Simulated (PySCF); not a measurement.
# C8H8O at 3 levels of theory: results, times and hardware

C8H8O (SMILES COC1c2ccccc21) has 17 atoms, and is taken here as neutral and with spin multiplicity 1. An NMR calculation at the HSE06/IGLO-II level (246 basis functions) finished in 57 s in PySCF, on 1 thread of an Arm Neoverse V2. Every run below took under a minute.

Neighbour distances: C–O 1.39 to 1.41 Å, C–C 1.36 to 1.50 Å, C–H 1.08 to 1.10 Å. NMR calculations, run with PySCF 2.14.0 (with in-house routines). Settings: density fitting. Hardware for each run: 1 thread of an Arm Neoverse V2.
- revPBE (IGLO-II, 246 functions; continuum solvent, tetrahydrofuran): 24 s; mean C shielding 73.7 ppm, mean H shielding 26.13 ppm, HOMO–LUMO gap 4.41 eV
- HSE06 (IGLO-II, 246 functions; also field gradients): 57 s; mean C shielding 74.2 ppm, mean H shielding 26.23 ppm, HOMO–LUMO gap 5.83 eV
- PBE0 (pcSseg-1, 193 functions): 22 s; mean C shielding 72.2 ppm, mean H shielding 25.78 ppm, HOMO–LUMO gap 6.61 eV

No ratio to revPBE/IGLO-II is drawn for HSE06/IGLO-II or PBE0/pcSseg-1, since the runs differ in settings.

Times are wall-clock times, each measured once on a host shared with other jobs, which makes it rough. The results hold for the settings shown, and need not be converged.
